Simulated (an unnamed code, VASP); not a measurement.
# PdGaH5: results and run times by method

The system is a crystal of composition PdGaH5. A relaxation of cell and atoms at the r²SCAN+rVV10 level (7 atoms, 8×8×4 k mesh) finished in 43 min in VASP, with 1 MPI rank on an Intel Xeon.

Starting cell: 7 atoms, space group P4/mmm, edges of 2.800, 2.800 and 6.206 Å, angles of 90°, 6.95 Å³ per atom. Relaxation of cell and atoms, computed with VASP 6.6.1. Settings: plane waves to 550 eV with PAW (Ga_d, H, Pd); an 8×8×4 k mesh; no spin polarisation. r²SCAN+rVV10 took 43 min with 1 MPI rank on an Intel Xeon. Result: relaxed volume 7.09 Å³/atom, no gap.

The time of r²SCAN+rVV10 includes a first relaxation with PBE, which took 2.8 min.

Starting cell: 7 atoms, space group P4/mmm, edges of 3.517, 3.517 and 6.226 Å, angles of 90°, 11.00 Å³ per atom. Relaxation of cell and atoms, computed with the unnamed code. Settings: plane waves to 420 eV with PAW; a 6×6×4 k mesh; no spin polarisation; PBEsol. Result: relaxed volume 7.96 Å³/atom, no gap.

Each step of the r²SCAN+rVV10 run was launched with `mpirun -np 1 vasp_std > vasp.out`.

Times are wall-clock times, each measured once on a host shared with other jobs, which makes it rough. Results belong to these settings; their convergence is not shown here.
